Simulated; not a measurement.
# How long does RPA@PBE0 take for CH4N2OSi?

CH4N2OSi has 9 atoms, and is taken here with a charge of −1 and with spin multiplicity 2. A run at the RPA@PBE0/def2-SVPD level (139 basis functions) finished in 37 s, on 2 threads of an Arm Neoverse V1. Every run below took under a minute.

Neighbour distances include: Si–O 1.69 Å, Si–N 1.68 Å, Si–C 1.79 Å, C–O 1.42 Å. Single points, run with an electronic-structure code. Settings: unrestricted. Each one ran with 2 threads of an Arm Neoverse V1.
- PBE0-DH (6-31G*, 82 functions; 9 frozen orbitals): 8.5 s; energy −514.19758 hartree
- RPA@PBE0 (def2-SVPD, 139 functions; 9 frozen orbitals): 37 s; energy −513.65153 hartree, correlation energy −1.12135 hartree

No ratio is drawn from the two times, since the runs differ in settings.

The RPA@PBE0/def2-SVPD run was launched with `dft run in.yaml --threads 2 --pin off --events-out ev --progress --plain --max-ram 4352MiB`.

Each time is the wall time of a single run on a host shared with other jobs, which makes it rough. The times of the program are those of a development build of December 2026. Unless noted, its times include a search for a lower state from other starts. Results belong to these settings; their convergence is not shown here.
